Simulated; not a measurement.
# Timings for BeTe: PBE and HSE06

The system is a crystal of composition BeTe. A run at the HSE06 level (4 atoms, 6×6×4 k mesh) finished in 14 min, on 1 thread of an Intel Xeon 6975P-C (Granite Rapids).

Cell: 4 atoms, space group P4/nmm, edges of 3.912, 3.912 and 7.426 Å, angles of 90°, 28.41 Å³ per atom. Single points with forces and stress, run with an electronic-structure code. Settings: plane waves to 420 eV with PAW; no spin polarisation. Each one ran with 1 thread of an Intel Xeon 6975P-C (Granite Rapids).
- PBE (4×4×4 mesh): 1.5 s; gap 2.11 eV, pressure 0.2 GPa, largest force 0.046 eV/Å
- HSE06 (6×6×4 mesh; also bands on a path, DOS, populations and fields on a grid): 14 min; gap 2.80 eV, pressure −0.7 GPa, largest force 0.209 eV/Å

No ratio is drawn from the two times, since the runs differ in settings.

The HSE06 run was launched with `dft run input.yaml --threads 1 --pin off --max-ram 3072MiB --backend cpu --events-out ev --progress --plain --runs-dir out`.

Each time is the wall time of a single run on a host shared with other jobs, which makes it rough. The program was a development build of December 2026, and later builds may differ in speed. Gaps are read on the k mesh, which can miss the band edges. Results belong to these settings; their convergence is not shown here.
